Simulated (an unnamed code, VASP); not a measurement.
# The cost of calculations on SnGeSe2

The system is a crystal of composition SnGeSe2. A run at the r²SCAN level (4 atoms, 12×12×12 k mesh) took 68 s in the unnamed code, on 1 thread of an Intel Xeon 6975P-C (Granite Rapids).

Cell: 4 atoms, space group R3m, edges of 6.142 Å, angles of 48.1°, 29.37 Å³ per atom. Single points with forces and stress, computed with VASP 6.6.1. Settings: plane waves to 500 eV with PAW (Ge_d, Se, Sn_d); a 6×6×6 k mesh; no spin polarisation. Hardware for each run: 1 MPI rank on an AMD EPYC (Zen 3).

| Method | Gap (eV) | Pressure (GPa) | Largest force (eV/Å) |
| --- | --- | --- | --- |
| LDA | 0.93 | −3.5 | 0.168 |
| PBE | 0.98 | 0.0 | 0.023 |

Another cell: 4 atoms, space group R3m, edges of 7.419 Å, angles of 32.3°, 25.84 Å³ per atom. Single point with forces and stress, run with the unnamed code. Settings: plane waves to 500 eV with PAW; a 12×12×12 k mesh; no spin polarisation. r²SCAN took 68 s on 1 thread of an Intel Xeon 6975P-C (Granite Rapids). Result: gap 0.38 eV, pressure −1.2 GPa, largest force 0.176 eV/Å.

The r²SCAN run was launched with `dft run input.yaml --threads 1 --pin off --max-ram 2560MiB --backend cpu --events-out ev --progress --plain --runs-dir out`.

Times are wall-clock times, each measured once on a shared host, where other jobs can slow it. The times of the unnamed code are those of a development build of December 2026. Gaps are read on the k mesh, which can miss the band edges. Results belong to these settings; their convergence is not shown here.
